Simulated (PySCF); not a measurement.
How long does PBE0 take for C7H8F2?

C7H8F2 (SMILES FC(F)C1=CC2CC2C1) has 17 atoms, and is taken here as neutral and with spin multiplicity 1. An NMR calculation at the PBE0/pcSseg-1 level (193 basis functions) needed 9.8 s in PySCF, on 1 thread of an AMD EPYC 9R45 (Zen 5). Every run below took under a minute.

Neighbour distances: C–F 1.35 to 1.36 Å, C–C 1.33 to 1.52 Å, C–H 1.08 to 1.10 Å. NMR calculations, computed with PySCF 2.14.0 (with in-house routines). Settings: density fitting. Hardware for each run: 1 thread of an AMD EPYC 9R45 (Zen 5).

Method  Basis                     Mean C shielding (ppm)  Mean H shielding (ppm)  HOMO–LUMO gap (eV)  Wall time  Notes
LDA     6-31G (97 functions)      126.1                   29.26                   4.80                4.2 s      continuum solvent, methanol
PBE0    pcSseg-1 (193 functions)  113.4                   28.85                   6.88                9.8 s
ωB97X   pcSseg-1 (193 functions)  116.8                   28.86                   11.37               20 s       continuum solvent, acetone; also field gradients

No ratio to LDA/6-31G is drawn for PBE0/pcSseg-1 or ωB97X/pcSseg-1, since the runs differ in settings.

Each time is the wall time of a single run on a shared host, where other jobs can slow it. Results belong to these settings; their convergence is not shown here.
